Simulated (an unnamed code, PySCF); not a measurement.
# How long does CCSD(T) take for C3H12OSi2?

C3H12OSi2 (SMILES CC[SiH](C)O[SiH3]) has 18 atoms, and is taken here as neutral and with spin multiplicity 1. A run at the CCSD(T)/def2-SVP level (152 basis functions) finished in 30 s in the unnamed code, on 4 threads of an Arm Neoverse V1.

Neighbour distances include: Si–O 1.65 to 1.67 Å, Si–C 1.87 to 1.88 Å, C–C 1.53 Å, Si–H 1.49 to 1.50 Å. Single points, run with the unnamed code. Hardware for each run: 4 threads of an Arm Neoverse V1.
- PBE0 (def2-SVPD, 227 functions; also forces): 7.2 s; energy −775.05339 hartree, HOMO–LUMO gap 8.11 eV, dipole 0.95 D
- MP2 (def2-TZVPP, 376 functions; 14 frozen orbitals): 11 s; energy −774.55678 hartree, correlation energy −1.01869 hartree
- CCSD(T) (def2-SVP, 152 functions; 14 frozen orbitals): 30 s; energy −774.02267 hartree, correlation energy −0.92362 hartree

No ratio to PBE0/def2-SVPD is drawn for MP2/def2-TZVPP or CCSD(T)/def2-SVP, since the runs differ in settings.

Another geometry was used too. Neighbour distances include: Si–O 1.62 to 1.63 Å, Si–C 1.90 Å, C–C 1.52 Å, Si–H 1.46 to 1.47 Å. NMR calculations, run with PySCF 2.14.0 (with in-house routines). Settings: density fitting. Each run used 1 thread of an Arm Neoverse V2.
- PW91 (def2-SVP, 152 functions): mean C shielding 185.0 ppm, mean H shielding 29.53 ppm, HOMO–LUMO gap 6.33 eV
- PBE0 (pcSseg-1, 176 functions): mean C shielding 180.4 ppm, mean H shielding 29.58 ppm, HOMO–LUMO gap 8.33 eV

Another geometry was used too. Neighbour distances include: Si–O 1.62 to 1.63 Å, Si–C 1.90 to 1.91 Å, C–C 1.52 Å, Si–H 1.46 to 1.47 Å. Single point, run with the unnamed code. Settings: def2-SVP (152 functions); no search from other starts. r²SCAN-D4 took 2.3 s on 4 threads of an Arm Neoverse V1. Result: energy −775.34184 hartree.

The CCSD(T)/def2-SVP run was launched with `dft run input.yaml --threads 4 --pin off --max-ram 7830MiB --events-out events.jsonl --progress --plain --runs-dir runs`.

Times are wall-clock times, each measured once on a shared host, where other jobs can slow it. The times of the unnamed code are those of a development build of December 2026. Unless noted, its times include a search for a lower state from other starts. The results hold for the settings shown, and need not be converged.
